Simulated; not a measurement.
# What r²SCAN and PBE0 cost for AlN2H6OF

AlN2H6OF has 11 atoms, and is taken here as neutral and with spin multiplicity 1. A geometry optimisation at the PBE0-D4/cc-pVDZ level (104 basis functions) took 65 s, on 2 threads of an Intel Xeon 6975P-C (Granite Rapids).

Neighbour distances at the start include: Al–O 1.77 Å, Al–N 1.78 Å, F–H 0.93 Å, O–H 0.96 Å. No bond of normal length joins AlN2H5O and HF, which come within 2.20 Å. Geometry optimisation, run with an electronic-structure code. Settings: cc-pVDZ (104 functions). PBE0-D4 took 65 s on 2 threads of an Intel Xeon 6975P-C (Granite Rapids). Result: energy −530.37747 hartree, dipole 2.04 D.

Neighbour distances at the start include: Al–O 1.81 Å, Al–N 1.76 to 1.77 Å, F–H 0.91 Å, O–H 0.96 Å. No bond of normal length joins AlN2H5O and HF, which come within 2.26 Å. Geometry optimisation, computed with an electronic-structure code. Settings: def2-SVP (104 functions). r²SCAN-D4 took 1.8 min on 4 threads of an Arm Neoverse N1. Result: energy −530.32641 hartree, dipole 2.13 D.

The PBE0-D4/cc-pVDZ run was launched with `dft run input.yaml --threads 2 --pin off --max-ram 3072MiB --backend cpu --events-out ev --progress --plain --runs-dir out`.

Each time is the wall time of a single run on a shared host, where other jobs can slow it. The program was a development build of December 2026, and later builds may differ in speed. Unless noted, its times include a search for a lower state from other starts. Results belong to these settings; their convergence is not shown here.
